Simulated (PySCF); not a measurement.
The cost of calculations on C4H3F6NO2

C4H3F6NO2 (SMILES CN=C(OC(F)(F)F)OC(F)(F)F) has 16 atoms, and is taken here as neutral and with spin multiplicity 1. An NMR calculation at the PBE0/pcSseg-1 level (236 basis functions) needed 1.7 min in PySCF, on 1 thread of an Intel Xeon at 2.5 GHz. Every run below took under five minutes.

Neighbour distances: C–F 1.32 Å, C–O 1.35 to 1.37 Å, C–N 1.24 to 1.44 Å, C–H 1.10 Å. NMR calculations, computed with PySCF 2.14.0 (with in-house routines). Settings: density fitting.

Method  Basis                     Mean C shielding (ppm)  Mean H shielding (ppm)  HOMO–LUMO gap (eV)  Wall time  Hardware                                                Notes
PBE     pcSseg-2 (510 functions)  68.7                    28.15                   5.78                90 s       2 threads, Intel Xeon Platinum 8488C (Sapphire Rapids)
PBE0    pcSseg-1 (236 functions)  79.1                    28.04                   8.47                1.7 min    1 thread, Intel Xeon at 2.5 GHz                         continuum solvent, water

No ratio is drawn from the two times, since the runs differ in hardware and settings.

Each time is the wall time of a single run on a host shared with other jobs, which makes it rough. The results hold for the settings shown, and need not be converged.
